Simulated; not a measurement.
Ge2 at 11 levels of theory: results, times and hardware

Ge2 has 2 atoms, and is taken here with a charge of −1 and with spin multiplicity 6, which need not be its ground state. A run at the CCSDT(Q)/aug-cc-pVDZ level (72 basis functions) needed 42 s, on 1 thread of an Intel Xeon Platinum 8259CL (Cascade Lake). Every run below took under a minute.

Neighbour distances: Ge–Ge 2.53 Å. Single points, run with an electronic-structure code. Settings: unrestricted.

Method    Basis                        Energy (hartree)  Correlation energy (hartree)  Wall time  Hardware                                             Notes
BLYP      aug-cc-pVDZ (72 functions)   −4153.99229       –                             5.5 s      1 thread, Intel Xeon Platinum 8259CL (Cascade Lake)
PBE       aug-cc-pVDZ (72 functions)   −4153.25287       –                             4.2 s      1 thread, Intel Xeon Platinum 8259CL (Cascade Lake)
r²SCAN    aug-cc-pVDZ (72 functions)   −4153.85660       –                             6.0 s      1 thread, Intel Xeon Platinum 8259CL (Cascade Lake)
HF        aug-cc-pVDZ (72 functions)   −4150.64469       –                             5.5 s      1 thread, Intel Xeon Platinum 8259CL (Cascade Lake)
B3LYP     aug-cc-pVDZ (72 functions)   −4153.96677       –                             8.5 s      1 thread, Intel Xeon Platinum 8259CL (Cascade Lake)
PBE0      aug-cc-pVDZ (72 functions)   −4153.35944       –                             3.5 s      1 thread, Intel Xeon Platinum 8259CL (Cascade Lake)
ωB97M-V   aug-cc-pVDZ (72 functions)   −4153.65170       –                             12 s       1 thread, Intel Xeon Platinum 8259CL (Cascade Lake)
B2PLYP    aug-cc-pVDZ (72 functions)   −4153.04295       –                             4.4 s      1 thread, Intel Xeon Platinum 8259CL (Cascade Lake)  28 frozen orbitals
RPA@PBE   aug-cc-pVDZ (72 functions)   −4150.84574       −0.22815                      9.5 s      1 thread, Intel Xeon Platinum 8259CL (Cascade Lake)  28 frozen orbitals
CCSD(T)   aug-cc-pVDZ (72 functions)   −4150.78910       −0.14441                      14 s       1 thread, Intel Xeon Platinum 8259CL (Cascade Lake)  28 frozen orbitals
CCSD(T)   aug-cc-pVTZ (118 functions)  −4150.95294       −0.17056                      5.5 s      1 × NVIDIA H100 + 2 threads, AMD EPYC 7R13 (Zen 3)   28 frozen orbitals; also forces
CCSDT(Q)  aug-cc-pVDZ (72 functions)   −4150.79049       −0.14580                      42 s       1 thread, Intel Xeon Platinum 8259CL (Cascade Lake)  28 frozen orbitals

No ratio to PBE/aug-cc-pVDZ is drawn for the higher levels, because of different hardware or settings or searches for a lower state. The highest filled level lies above zero in at least one run, where the extra charge is then held only by the finite basis. CCSDT(Q)/aug-cc-pVDZ lies 1.39 millihartree below CCSD(T)/aug-cc-pVDZ.

The CCSDT(Q)/aug-cc-pVDZ run was launched with:
    dft run in.yaml --threads 1 --pin off --events-out ev --progress --plain --max-ram 2393MiB

Times are wall-clock times, each measured once on a shared host, where other jobs can slow it. Other jobs may have used the GPU too. The program was a development build of December 2026, and later builds may differ in speed. Unless noted, its times include a search for a lower state from other starts. Results belong to these settings; their convergence is not shown here.
